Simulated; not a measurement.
# C5H8P2Si: results and run times by method

C5H8P2Si (SMILES Cc1cpc([SiH3])cp1) has 16 atoms, and is taken here as neutral and with spin multiplicity 1. A run at the CCSD(T)/def2-SVP level (164 basis functions) needed 44 s, on 4 threads of an Arm Neoverse V1. Every run below took under a minute.

Neighbour distances include: C–P 1.75 to 1.76 Å, Si–C 1.90 Å, C–C 1.39 to 1.52 Å, Si–H 1.49 Å. Single points, run with an electronic-structure code. Each one ran with 4 threads of an Arm Neoverse V1.
- MP2 (def2-TZVPP, 393 functions; 20 frozen orbitals): 18 s; energy −1165.69515 hartree, correlation energy −1.23013 hartree
- CCSD(T) (def2-SVP, 164 functions; 20 frozen orbitals): 44 s; energy −1165.03456 hartree, correlation energy −1.11805 hartree

No ratio is drawn from the two times, since the runs differ in settings.

Another geometry was used too. Neighbour distances include: C–P 1.74 to 1.75 Å, Si–C 1.90 Å, C–C 1.37 to 1.51 Å, Si–H 1.46 Å. Single point, run with an electronic-structure code. Settings: def2-SVP (164 functions); no search from other starts. r²SCAN-D4 took 2.7 s on 4 threads of an Arm Neoverse V1. Result: energy −1166.87810 hartree.

The CCSD(T)/def2-SVP run was launched with `dft run input.yaml --threads 4 --pin off --max-ram 7830MiB --events-out events.jsonl --progress --plain --runs-dir runs`.

Times are wall-clock times, each measured once on a shared host, where other jobs can slow it. The times of the program are those of a development build of December 2026. Unless noted, its times include a search for a lower state from other starts. The results hold for the settings shown, and need not be converged.
